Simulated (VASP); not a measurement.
# CaScS2 at 2 levels of theory: results, times and hardware

The system is a crystal of composition CaScS2. A run at the r²SCAN level (4 atoms, 10×10×5 k mesh) took 16 min in VASP, with 1 MPI rank on an Intel Xeon.

Cell: 4 atoms, space group P3m1, edges of 3.937, 3.937 and 6.431 Å, angles of 90°, 90° and 60°, 21.58 Å³ per atom. Single points with forces and stress, computed with VASP 6.6.1. Settings: no spin polarisation.
- LDA (plane waves to 500 eV with PAW (Ca_sv, S, Sc_sv); 5×5×3 mesh): 29 s with 1 MPI rank on an AMD EPYC 9R14 (Zen 4); no gap, pressure 2.7 GPa, largest force 3.582 eV/Å
- r²SCAN (plane waves to 550 eV with PAW (Ca_sv, S, Sc_sv); 10×10×5 mesh): 16 min with 1 MPI rank on an Intel Xeon; no gap, pressure 8.0 GPa, largest force 3.790 eV/Å

No cost ratio is given, since the runs differ in hardware and settings. The forces show that the atoms are well away from equilibrium. The time of r²SCAN includes a first step with PBE, which took 4.0 min.

Each step of the r²SCAN run was launched with `mpirun -np 1 vasp_std > vasp.out`.

Times are wall-clock times, each measured once on a host shared with other jobs, which makes it rough. The results hold for the settings shown, and need not be converged.
